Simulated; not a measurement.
# The cost of calculations on K3S2

K3S2 has 5 atoms, and is taken here as neutral and with spin multiplicity 2. A run at the CCSD(T)/def2-TZVP level (173 basis functions) finished in 3.6 min, on 4 threads of an Arm Neoverse V1, building on an earlier run. Every run below took under five minutes.

Neighbour distances: K–K 4.09 Å, K–S 2.94 to 3.04 Å, S–S 2.23 Å. Single points, computed with an electronic-structure code. Settings: unrestricted; no search from other starts. Hardware for each run: 4 threads of an Arm Neoverse V1.

| Method | Basis | Energy (hartree) | Correlation energy (hartree) | Wall time | Notes |
| --- | --- | --- | --- | --- | --- |
| LDA | def2-TZVP (173 functions) | −2588.38180 | – | 3.0 s | started from an earlier run |
| revPBE-D4 | def2-TZVP (173 functions) | −2595.86702 | – | 6.5 s | started from an earlier run |
| r²SCAN-D4 | def2-TZVP (173 functions) | −2596.14954 | – | 19 s | started from an earlier run |
| HF | STO-3G (57 functions) | −2565.66745 | – | 0.50 s |  |
| LC-ωPBE | def2-TZVP (173 functions) | −2595.63323 | – | 18 s | started from an earlier run |
| PBE0-D4 | def2-TZVP (173 functions) | −2595.52586 | – | 11 s | started from an earlier run |
| RPA@PBE | def2-TZVP (173 functions) | −2593.97333 | −1.34563 | 9.0 s | 25 frozen orbitals; started from an earlier run |
| CCSD(T) | def2-TZVP (173 functions) | −2593.60403 | −0.92834 | 3.6 min | 25 frozen orbitals; started from an earlier run |

No ratio to LDA/def2-TZVP is drawn for the higher levels, because of different settings or a start from an earlier run.

The CCSD(T)/def2-TZVP run was launched with `dft run in.yaml --threads 4 --pin off --events-out ev --progress --plain --max-ram 4787MiB`.

Times are wall-clock times, each measured once on a host shared with other jobs, which makes it rough. The program was a development build of December 2026, and later builds may differ in speed. The results hold for the settings shown, and need not be converged.
